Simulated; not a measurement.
# C5H5BN2: results and run times by method

C5H5BN2 (SMILES Bc1cc(C#N)c[nH]1) has 13 atoms, and is taken here as neutral and with spin multiplicity 1. A run at the CCSD(T)/def2-SVP level (137 basis functions) finished in 15 s, on 2 threads of an Intel Xeon 6975P-C (Granite Rapids). Every run below took under a minute.

Neighbour distances include: C–N 1.17 to 1.40 Å, C–C 1.41 to 1.42 Å, B–C 1.52 Å, N–H 1.02 Å. Single points, run with an electronic-structure code. Each run used 2 threads of an Intel Xeon 6975P-C (Granite Rapids).
- MP2 (def2-TZVPP, 318 functions; 8 frozen orbitals): 14 s; energy −327.19392 hartree, correlation energy −1.26718 hartree
- CCSD(T) (def2-SVP, 137 functions; 8 frozen orbitals): 15 s; energy −326.69489 hartree, correlation energy −1.12972 hartree

No cost ratio is given, since the runs differ in settings.

Another geometry was used too. Neighbour distances include: C–N 1.15 to 1.38 Å, C–C 1.39 to 1.41 Å, B–C 1.52 Å, N–H 1.01 Å. Single point, run with an electronic-structure code. Settings: def2-SVP (137 functions); no search from other starts. r²SCAN-D4 took 2.1 s on 2 threads of an Intel Xeon 6975P-C (Granite Rapids). Result: energy −327.43234 hartree, HOMO–LUMO gap 3.94 eV.

The CCSD(T)/def2-SVP run was launched with `dft run input.yaml --threads 2 --pin off --max-ram 5220MiB --events-out events.jsonl --progress --plain --runs-dir runs`.

Each time is the wall time of a single run on a host shared with other jobs, which makes it rough. The program was a development build of December 2026, and later builds may differ in speed. Unless noted, its times include a search for a lower state from other starts. Results belong to these settings; their convergence is not shown here.
